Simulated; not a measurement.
The cost of calculations on SiBr3

The system is a crystal of composition SiBr3. A relaxation of cell and atoms at the r²SCAN level (8 atoms, 4×4×4 k mesh) finished in 88 s, on 4 threads of an Intel Xeon at 2.5 GHz (Skylake/Cascade Lake). Every run below took under five minutes.

Starting cell: 8 atoms, space group C2/m, edges of 6.773, 6.773 and 7.648 Å, angles of 99°, 99° and 119.6°, 36.25 Å³ per atom. Relaxations of cell and atoms, run with an electronic-structure code. Settings: a 4×4×4 k mesh; no spin polarisation.

Method  Basis        Relaxed volume (Å³/atom)  Gap (eV)  Wall time  Hardware
PBE     PAW, 420 eV  43.92                     3.95      49 s       1 thread, Intel Xeon 6975P-C (Granite Rapids)
r²SCAN  PAW, 500 eV  36.35                     4.55      88 s       4 threads, Intel Xeon at 2.5 GHz (Skylake/Cascade Lake)

No cost ratio is given, since the runs differ in hardware and settings.

The r²SCAN run was launched with:
    dft run input.yaml --threads 4 --pin off --max-ram 8192MiB --backend cpu --events-out ev --progress --plain --runs-dir out

Times are wall-clock times, each measured once on a host shared with other jobs, which makes it rough. The program was a development build of December 2026, and later builds may differ in speed. Gaps are read on the k mesh, which can miss the band edges. Results belong to these settings; their convergence is not shown here.
